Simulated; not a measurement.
# NiO at 8 levels of theory: results, times and hardware

NiO has 2 atoms, and is taken here with a charge of +1 and with spin multiplicity 4, which need not be its ground state. A run at the RPA@PBE/def2-TZVPP level (95 basis functions) needed 17 s, on one NVIDIA H100 GPU and 2 threads of an AMD EPYC 7R13 (Zen 3). Every run below took under a minute.

Neighbour distances: Ni–O 1.69 Å. Single points, run with an electronic-structure code. Settings: def2-TZVPP (95 functions); unrestricted.

| Method | Energy (hartree) | Correlation energy (hartree) | Wall time | Hardware | Notes |
| --- | --- | --- | --- | --- | --- |
| PBE | −1582.88606 | – | 13 s | 1 × NVIDIA H100 + 2 threads, AMD EPYC 7R13 (Zen 3) |  |
| r²SCAN | −1583.13619 | – | 18 s | 1 × NVIDIA H100 + 2 threads, AMD EPYC 7R13 (Zen 3) |  |
| HF | −1581.40130 | – | 28 s | 1 thread, AMD EPYC 7R13 (Zen 3) |  |
| B3LYP | −1583.22022 | – | 13 s | 1 × NVIDIA H100 + 2 threads, AMD EPYC 7R13 (Zen 3) |  |
| PBE0 | −1582.85714 | – | 10 s | 1 × NVIDIA H100 + 2 threads, AMD EPYC 7R13 (Zen 3) |  |
| ωB97M-V | −1583.06797 | – | 22 s | 1 × NVIDIA H100 + 2 threads, AMD EPYC 7R13 (Zen 3) |  |
| B2PLYP | −1582.83786 | – | 19 s | 1 × NVIDIA H100 + 2 threads, AMD EPYC 7R13 (Zen 3) | 10 frozen orbitals |
| RPA@PBE | −1582.17572 | −0.96720 | 17 s | 1 × NVIDIA H100 + 2 threads, AMD EPYC 7R13 (Zen 3) | 10 frozen orbitals |

No ratio to PBE is drawn for the higher levels, because of searches for a lower state.

The RPA@PBE run was launched with `dft run in.yaml --threads 2 --pin off --events-out ev --progress --plain --max-ram 24576MiB --backend cuda --devices 0, --max-vram 18GiB`.

Times are wall-clock times, each measured once on a host shared with other jobs, which makes it rough. Other jobs may have used the GPU too. The program was a development build of December 2026, and later builds may differ in speed. Unless noted, its times include a search for a lower state from other starts. The results hold for the settings shown, and need not be converged.
